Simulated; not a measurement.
# The cost of calculations on ZnH4O2Br2

The system is a periodic cell of composition ZnH4O2Br2. A run at the r²SCAN level (27 atoms, 3×3×3 k mesh) needed 84 s, on 1 thread of an Arm Neoverse V1.

Cell: 27 atoms, space group Immm, edges of 8.449 Å, angles of 122.2°, 105.8° and 101.3°, 16.53 Å³ per atom. Single points with forces, stress, populations and field gradients, run with an electronic-structure code. Settings: a 3×3×3 k mesh; no spin polarisation. Each one ran with 1 thread of an Arm Neoverse V1.

| Method | Basis | Gap (eV) | Pressure (GPa) | Largest force (eV/Å) | Wall time | Notes |
| --- | --- | --- | --- | --- | --- | --- |
| PBE | PAW, 420 eV | 3.58 | −0.2 | 0.123 | 44 s | also fields on a grid |
| r²SCAN | PAW, 500 eV | 4.18 | −2.1 | 0.565 | 84 s |  |

No cost ratio is given, since the runs differ in settings.

The r²SCAN run was launched with `dft run input.yaml --threads 1 --pin off --max-ram 2560MiB --backend cpu --events-out ev --progress --plain --runs-dir out`.

Times are wall-clock times, each measured once on a host shared with other jobs, which makes it rough. The program was a development build of December 2026, and later builds may differ in speed. Gaps are read on the k mesh, which can miss the band edges. The results hold for the settings shown, and need not be converged.
